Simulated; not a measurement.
# What HF and r²SCAN cost for BSiN2H4

BSiN2H4 (SMILES N=B[NH+]=[SiH2]) has 8 atoms, and is taken here with a charge of +1 and with spin multiplicity 1. A run at the r²SCAN-D4/def2-SVP level (80 basis functions) needed 0.46 s, on 2 threads of an AMD EPYC 9R45 (Zen 5).

Neighbour distances: Si–N 1.67 Å, B–N 1.24 to 1.44 Å, Si–H 1.45 Å, N–H 0.99 to 1.02 Å. Single points, run with an electronic-structure code. Each one ran with 2 threads of an AMD EPYC 9R45 (Zen 5).

| Method | Basis | Energy (hartree) | HOMO–LUMO gap (eV) | Wall time | Notes |
| --- | --- | --- | --- | --- | --- |
| r²SCAN-D4 | def2-SVP (80 functions) | −425.69991 | 2.51 | 0.46 s | no search from other starts |
| HF | STO-3G (28 functions) | −419.62922 | – | 0.06 s |  |

No cost ratio is given, since the runs differ in settings.

The r²SCAN-D4/def2-SVP run was launched with `dft run input.yaml --threads 2 --pin off --max-ram 4350MiB --events-out events.jsonl --progress --plain --runs-dir runs`.

Times are wall-clock times, each measured once on a shared host, where other jobs can slow it. The program was a development build of December 2026, and later builds may differ in speed. Unless noted, its times include a search for a lower state from other starts. The results hold for the settings shown, and need not be converged.
